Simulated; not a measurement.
# What MP2 and CCSD(T) cost for InSiH7O4

InSiH7O4 has 13 atoms, and is taken here as neutral and with spin multiplicity 1. A run at the CCSD(T)/def2-SVP level (135 basis functions) took 48 s, on 2 threads of an Arm Neoverse V2. Every run below took under a minute.

Neighbour distances: In–O 2.24 to 2.56 Å, Si–O 1.62 to 1.71 Å, Si–H 1.49 to 1.50 Å, O–H 0.96 to 0.99 Å. Single points, computed with an electronic-structure code. Settings: core potential. Each one ran with 2 threads of an Arm Neoverse V2.
- MP2 (def2-TZVPP, 314 functions; 13 frozen orbitals): 15 s; energy −783.40482 hartree, correlation energy −1.41570 hartree
- CCSD(T) (def2-SVP, 135 functions; 13 frozen orbitals): 48 s; energy −782.51955 hartree, correlation energy −1.02736 hartree

No ratio is drawn from the two times, since the runs differ in settings.

The CCSD(T)/def2-SVP run was launched with `dft run input.yaml --threads 2 --pin off --max-ram 6090MiB --events-out events.jsonl --progress --plain --runs-dir runs`.

Times are wall-clock times, each measured once on a shared host, where other jobs can slow it. The times of the program are those of a development build of December 2026. Unless noted, its times include a search for a lower state from other starts. Results belong to these settings; their convergence is not shown here.
